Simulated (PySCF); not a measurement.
# The cost of calculations on C10H8N2O2

C10H8N2O2 (SMILES O=Cc1cnc(-c2ccc(O)cc2)[nH]1) has 22 atoms, and is taken here as neutral and with spin multiplicity 1. An NMR calculation at the B3LYP/pcSseg-1 level (278 basis functions) needed 95 s in PySCF, on 1 thread of an Intel Xeon at 2.3 GHz. Every run below took under five minutes.

Neighbour distances include: C–O 1.21 to 1.35 Å, C–N 1.33 to 1.38 Å, C–C 1.38 to 1.45 Å, O–H 0.97 Å. NMR calculations, computed with PySCF 2.14.0 (with in-house routines). Settings: pcSseg-1 (278 functions); density fitting. Each one ran with 1 thread of an Intel Xeon at 2.3 GHz.

| Method | Mean C shielding (ppm) | Mean H shielding (ppm) | HOMO–LUMO gap (eV) | Wall time |
| --- | --- | --- | --- | --- |
| PBE | 43.8 | 23.93 | 2.85 | 2.4 min |
| B3LYP | 39.7 | 24.11 | 4.18 | 95 s |
| PBE0 | 45.4 | 23.88 | 4.54 | 93 s |

On like hardware and at like settings, PBE0 took about 0.66 times as long as PBE. A ratio under one can come from fewer iterations or a quieter host.

Times are wall-clock times, each measured once on a shared host, where other jobs can slow it. The results hold for the settings shown, and need not be converged.
